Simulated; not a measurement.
# NaAl at 15 levels of theory: results, times and hardware

NaAl has 2 atoms, and is taken here with a charge of −1 and with spin multiplicity 2. A run at the full CI/aug-cc-pVDZ level (54 basis functions) finished in 3.0 min, on 1 thread of an Arm Neoverse V2. Every run below took under five minutes.

Neighbour distances: Na–Al 3.17 Å. The geometry need not be a minimum. Single points, computed with an electronic-structure code. Settings: aug-cc-pVDZ (54 functions). Each one ran with 1 thread of an Arm Neoverse V2.

| Method | Energy (hartree) | Correlation energy (hartree) | Wall time | Notes |
| --- | --- | --- | --- | --- |
| LDA | −402.79212 | – | 11 s | unrestricted |
| PBE | −404.44316 | – | 24 s | unrestricted |
| r²SCAN | −404.63080 | – | 79 s | unrestricted |
| HF | −403.75313 | – | 4.5 s | unrestricted |
| B3LYP | −404.72722 | – | 37 s | unrestricted |
| PBE0 | −404.47829 | – | 24 s | unrestricted |
| ωB97M-V | −404.65212 | – | 65 s | unrestricted |
| B2PLYP | −404.44844 | – | 42 s | 10 frozen orbitals; unrestricted |
| MP2 | −403.79895 | −0.04582 | 7.5 s | 10 frozen orbitals; unrestricted; also forces |
| RPA@PBE | −403.87827 | −0.14811 | 23 s | 10 frozen orbitals; unrestricted |
| SC-NEVPT2(3,3) | −403.80406 | – | 7.0 s | frozen core; restricted open-shell |
| CCSD(T) | −403.82394 | −0.07081 | 30 s | 10 frozen orbitals; unrestricted |
| BCCD(T) | −403.82636 | −0.07323 | 52 s | 6 frozen orbitals; unrestricted |
| CCSDT(Q) | −403.82724 | −0.09875 | 48 s | 10 frozen orbitals; restricted open-shell |
| full CI | −403.82733 | – | 3.0 min | 10 frozen orbitals; restricted open-shell |

No ratio to PBE is drawn for the higher levels, because of different settings or searches for a lower state. The highest filled level lies above zero in at least one run, where the extra charge is then held only by the finite basis. ⟨S²⟩ of the unrestricted determinant reaches 1.64, against 0.75 for a pure spin state. MP2 gives 65 % of the correlation energy of CCSD(T). The T1 diagnostic reaches 0.079, so coupled cluster is less dependable here than usual.

The full CI run was launched with `dft run in.yaml --threads 1 --pin off --events-out ev --progress --plain --max-ram 2393MiB`.

Each time is the wall time of a single run on a host shared with other jobs, which makes it rough. The times of the program are those of a development build of December 2026. Unless noted, its times include a search for a lower state from other starts. The results hold for the settings shown, and need not be converged.
